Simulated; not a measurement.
# How long does PBE0 take for PbSe2?

PbSe2 has 3 atoms, and is taken here as neutral and with spin multiplicity 3, which need not be its ground state. A run at the PBE0-D4/def2-TZVPD level (170 basis functions) needed 13 s, on 4 threads of an Arm Neoverse V2. Every run below took under a minute.

Neighbour distances: Pb–Se 2.54 Å. Single points, computed with an electronic-structure code. Settings: def2-TZVPD (170 functions); unrestricted; no search from other starts; core potential. Hardware for each run: 4 threads of an Arm Neoverse V2.
- PBE-D4 (started from an earlier run): 8.5 s; energy −4995.33326 hartree
- r²SCAN-D4 (started from an earlier run): 20 s; energy −4996.07985 hartree
- PBE0-D4: 13 s; energy −4995.44283 hartree

No ratio to PBE-D4 is drawn for r²SCAN-D4 or PBE0-D4, because of different settings or a start from an earlier run.

The PBE0-D4 run was launched with `dft run in.yaml --threads 4 --pin off --events-out ev --progress --plain --max-ram 3916MiB`.

Times are wall-clock times, each measured once on a host shared with other jobs, which makes it rough. The program was a development build of December 2026, and later builds may differ in speed. Results belong to these settings; their convergence is not shown here.
